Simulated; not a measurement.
# In15O23F at 2 levels of theory: results, times and hardware

The system is a supercell of composition In15O23F with a charge of −1 per cell. A run at the B3LYP level (39 atoms, 1×1×1 shifted k mesh) finished in 7.4 min, on 8 threads of an Intel Xeon Platinum 8259CL (Cascade Lake), building on an earlier run. Every run below took under ten minutes.

Cell: 39 atoms, edges of 8.910 Å, angles of 109.5°, 13.96 Å³ per atom. Single points with forces, run with an electronic-structure code. Settings: plane waves to 420 eV with PAW (an earlier set); a 1×1×1 shifted k mesh; spin-polarised; total moment held; started from an earlier run. Hardware for each run: 8 threads of an Intel Xeon Platinum 8259CL (Cascade Lake).
- PBE (also populations, field gradients and analysis of states): 16 s; gap 0.02 eV, largest force 0.042 eV/Å, net moment 1.00 μB
- B3LYP: 7.4 min; gap 0.86 eV, largest force 0.454 eV/Å, net moment 1.00 μB

No cost ratio is given, since the runs differ in settings. From PBE to B3LYP the gap goes from 0.02 to 0.86 eV. At one k point in this cell, the results of B3LYP may be off.

The B3LYP run was launched with `dft run input.yaml --threads 8 --pin off --max-ram 18841MiB --backend cpu --events-out ev --progress --plain --runs-dir out`.

Times are wall-clock times, each measured once on a host shared with other jobs, which makes it rough. The program was a development build of December 2026, and later builds may differ in speed. With spin, its times can include a search for a lower state. Gaps lie between the cell's highest filled and lowest empty level on the k mesh. The 1×1×1 mesh is coarse, and a denser one would cost more. The results hold for the settings shown, and need not be converged.
